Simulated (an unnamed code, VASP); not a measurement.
# C: results and run times by method

The system is a periodic cell of composition C. A run at the HSE06 level (64 atoms, 1×1×1 k mesh) took 12 min in VASP, with 1 MPI rank on an Intel Xeon.

Cell: 64 atoms, space group Fd-3m, edges of 7.140 Å, angles of 90°, 5.69 Å³ per atom. Single points with field gradients, computed with VASP 6.6.1. Settings: a 1×1×1 k mesh; no spin polarisation. Each one ran with 1 MPI rank on an Intel Xeon.
- PBE (plane waves to 520 eV with PAW (C)): 1.7 min; gap 4.42 eV, pressure 3.7 GPa
- r²SCAN (plane waves to 580 eV with PAW (C)): 6.8 min; gap 4.62 eV, pressure −0.6 GPa
- HSE06 (plane waves to 520 eV with PAW (C); PRECFOCK = Fast): 12 min; gap 5.79 eV, pressure −6.8 GPa
- PBE0 (plane waves to 520 eV with PAW (C); PRECFOCK = Fast): 12 min; gap 6.62 eV, pressure −6.8 GPa

At the same numerical settings on the same kind of machine, PBE0 took about 7.1 times as long as PBE. No ratio to PBE is drawn for r²SCAN, since the runs differ in settings. The gap is 1.37 eV wider with HSE06 than with PBE. The times of r²SCAN, HSE06 and PBE0 include a first step with PBE, which took 97 s, 88 s and 1.9 min.

Another cell: 64 atoms, space group Fd-3m, edges of 7.107 Å, angles of 90°, 5.61 Å³ per atom. Single point with forces, populations and analysis of states, run with the unnamed code. Settings: plane waves to 500 eV with PAW; a 1×1×1 k mesh; no spin polarisation. r²SCAN result: gap 4.69 eV.

Each step of the HSE06 run was launched with `mpirun -np 1 vasp_std > vasp.out`.

Each time is the wall time of a single run on a host shared with other jobs, which makes it rough. The unnamed code was a development build of December 2026. Gaps are read on the k mesh, which can miss the band edges. The 1×1×1 mesh is coarse, and a denser one would cost more. The results hold for the settings shown, and need not be converged.
